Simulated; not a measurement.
# What PBE and CCSD(T) cost for CH4BOSi

CH4BOSi has 8 atoms, and is taken here with a charge of +1 and with spin multiplicity 1. A run at the CCSD(T)/def2-TZVPP level (191 basis functions) finished in 32 s, on 2 threads of an Arm Neoverse V2. Every run below took under a minute.

Neighbour distances include: Si–O 1.79 Å, Si–C 1.88 Å, C–O 1.50 Å, B–O 1.41 Å. Single points, run with an electronic-structure code. Settings: def2-TZVPP (191 functions). Each one ran with 2 threads of an Arm Neoverse V2.

| Method | Energy (hartree) | Correlation energy (hartree) | HOMO–LUMO gap (eV) | Wall time | Notes |
| --- | --- | --- | --- | --- | --- |
| PBE-D4 | −429.49796 | – | – | 1.7 s |  |
| r²SCAN-D4 | −429.70921 | – | – | 3.2 s |  |
| B3LYP-D4 | −429.86067 | – | – | 2.4 s |  |
| PBE0-D4 | −429.53419 | – | 5.11 | 2.2 s |  |
| ωB97M-V | −429.75501 | – | – | 7.0 s |  |
| CCSD(T) | −429.09214 | −0.63325 | – | 32 s | 8 frozen orbitals |

With matching settings and hardware, r²SCAN-D4 took about 1.9 times as long as PBE-D4, ωB97M-V about 4.1 times and CCSD(T) about 19 times.

The CCSD(T) run was launched with `dft run in.yaml --threads 2 --pin off --events-out ev --progress --plain --max-ram 4352MiB`.

Each time is the wall time of a single run on a shared host, where other jobs can slow it. The times of the program are those of a development build of December 2026. Unless noted, its times include a search for a lower state from other starts. The results hold for the settings shown, and need not be converged.
